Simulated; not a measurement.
C2HFMgO at 2 levels of theory: results, times and hardware

C2HFMgO has 6 atoms, and is taken here as neutral and with spin multiplicity 1. A run at the r²SCAN-D4/def2-SVP level (79 basis functions) took 2.5 s, on 2 threads of an Intel Xeon at 2.5 GHz (Skylake/Cascade Lake). Every run below took under ten seconds.

Neighbour distances include: Mg–F 2.12 Å, Mg–C 2.12 to 2.50 Å, C–F 1.44 Å, C–O 1.21 Å. Single points, run with an electronic-structure code. Each run used 2 threads of an Intel Xeon at 2.5 GHz (Skylake/Cascade Lake).

Method     Basis                    Energy (hartree)  Wall time  Notes
r²SCAN-D4  def2-SVP (79 functions)  −451.46366        2.5 s      no search from other starts
HF         STO-3G (30 functions)    −444.22368        0.35 s

No ratio is drawn from the two times, since the runs differ in settings.

The r²SCAN-D4/def2-SVP run was launched with:
    dft run input.yaml --threads 2 --pin off --max-ram 4350MiB --events-out events.jsonl --progress --plain --runs-dir runs

Each time is the wall time of a single run on a shared host, where other jobs can slow it. The times of the program are those of a development build of December 2026. Unless noted, its times include a search for a lower state from other starts. The results hold for the settings shown, and need not be converged.
